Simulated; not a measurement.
# Timings for CuGe32: LDA, HSE06 and more

The system is a supercell of composition CuGe32. A run at the HSE06 level (33 atoms, 1×1×1 shifted k mesh) took 7.3 min, on 8 threads of an Arm Neoverse V1. Every run below took under ten minutes.

Cell: 33 atoms, edges of 9.824 Å, angles of 109.5°, 22.12 Å³ per atom. Single points with forces, run with an electronic-structure code. Settings: a 1×1×1 shifted k mesh; spin-polarised; total moment held. Each run used 8 threads of an Arm Neoverse V1.

| Method | Basis | Gap (eV) | Largest force (eV/Å) | Net moment (μB) | Wall time |
| --- | --- | --- | --- | --- | --- |
| LDA | PAW (an earlier set), 420 eV | 0.06 | 0.203 | 1.00 | 20 s |
| PBEsol | PAW (an earlier set), 420 eV | 0.09 | 0.108 | 1.00 | 20 s |
| r²SCAN | PAW (an earlier set), 500 eV | 0.19 | 0.109 | 1.00 | 37 s |
| HSE06 | PAW (an earlier set), 420 eV | – | 0.034 | – | 7.3 min |

No ratio to LDA is drawn for r²SCAN or HSE06, because of different settings or searches for a lower state. At one k point in this cell, the results of HSE06 may be off.

The HSE06 run was launched with `dft run input.yaml --threads 8 --pin off --max-ram 19783MiB --backend cpu --events-out ev --progress --plain --runs-dir out`.

Each time is the wall time of a single run on a host shared with other jobs, which makes it rough. The program was a development build of December 2026, and later builds may differ in speed. With spin, its times can include a search for a lower state. Gaps lie between the cell's highest filled and lowest empty level on the k mesh. The 1×1×1 mesh is coarse, and a denser one would cost more. Results belong to these settings; their convergence is not shown here.
